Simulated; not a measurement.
# Timings for CH3NSn: LDA, CCSD(T) and more

CH3NSn has 6 atoms, and is taken here as neutral and with spin multiplicity 1. A run at the CCSD(T)/def2-TZVPP level (154 basis functions) took 32 s, on 2 threads of an Arm Neoverse V1.

Neighbour distances: C–N 1.15 Å, Sn–H 1.76 Å, C–H 1.07 Å. No bond of normal length joins CHN and SnH2, which come within 2.80 Å. Single points, run with an electronic-structure code. Settings: core potential. Each run used 2 threads of an Arm Neoverse V1.

| Method | Basis | Energy (hartree) | Correlation energy (hartree) | HOMO–LUMO gap (eV) | Dipole (D) | Wall time | Notes |
| --- | --- | --- | --- | --- | --- | --- | --- |
| LDA | def2-TZVPP (154 functions) | −307.75672 | – | 2.49 | – | 0.90 s |  |
| revPBE-D4 | def2-TZVPP (154 functions) | −308.96127 | – | 2.67 | – | 1.4 s |  |
| B97M-V | def2-TZVPP (154 functions) | −308.91819 | – | 2.89 | – | 6.5 s |  |
| r²SCAN-D4 | def2-TZVPP (154 functions) | −308.94777 | – | 3.04 | 3.59 | 3.4 s | also forces |
| HSE06-D4 | def2-TZVPP (154 functions) | −308.80781 | – | 3.57 | – | 2.0 s |  |
| PBE0-D4 | def2-TZVPP (154 functions) | −308.81481 | – | 4.32 | – | 1.8 s |  |
| ωB97X-V | def2-TZVPP (154 functions) | −308.87221 | – | 8.41 | – | 6.0 s |  |
| PBE-QIDH | def2-TZVPP (154 functions) | −308.59737 | – | – | – | 3.9 s | 6 frozen orbitals |
| MP2 | def2-QZVPP (286 functions) | −308.29661 | −0.90421 | – | – | 9.5 s | 6 frozen orbitals |
| RPA@PBE | def2-TZVPP (154 functions) | −308.36626 | −1.01983 | – | – | 3.5 s | 6 frozen orbitals |
| CCSD(T) | def2-TZVPP (154 functions) | −308.09338 | −0.70668 | – | – | 32 s | 6 frozen orbitals |

With matching settings and hardware, PBE-QIDH/def2-TZVPP took about 2.9 times as long as revPBE-D4/def2-TZVPP, RPA@PBE/def2-TZVPP about 2.6 times and CCSD(T)/def2-TZVPP about 24 times. No ratio to revPBE-D4/def2-TZVPP is drawn for r²SCAN-D4/def2-TZVPP or MP2/def2-QZVPP, since the runs differ in settings.

The CCSD(T)/def2-TZVPP run was launched with `dft run in.yaml --threads 2 --pin off --events-out ev --progress --plain --max-ram 4352MiB`.

Times are wall-clock times, each measured once on a host shared with other jobs, which makes it rough. The times of the program are those of a development build of December 2026. Unless noted, its times include a search for a lower state from other starts. The results hold for the settings shown, and need not be converged.
